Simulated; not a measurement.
# How long does PBE0 take for NbSCl3?

NbSCl3 has 5 atoms, and is taken here with a charge of +1 and with spin multiplicity 2. A run at the PBE0-D4/def2-TZVP level (188 basis functions) took 26 s, on 2 threads of an Arm Neoverse V2, building on an earlier run. Every run below took under a minute.

Neighbour distances: Nb–Cl 2.28 Å, Nb–S 2.14 Å. Single points, run with an electronic-structure code. Settings: def2-TZVP (188 functions); unrestricted; no search from other starts; core potential; started from an earlier run. Each run used 2 threads of an Arm Neoverse V2.

| Method | Energy (hartree) | Wall time |
| --- | --- | --- |
| PBE-D4 | −1835.03920 | 15 s |
| r²SCAN-D4 | −1835.64866 | 38 s |
| PBE0-D4 | −1835.11688 | 26 s |

No ratio to PBE-D4 is drawn for r²SCAN-D4 or PBE0-D4, because of a start from an earlier run.

The PBE0-D4 run was launched with `dft run in.yaml --threads 2 --pin off --events-out ev --progress --plain --max-ram 4352MiB`.

Each time is the wall time of a single run on a shared host, where other jobs can slow it. The times of the program are those of a development build of December 2026. The results hold for the settings shown, and need not be converged.
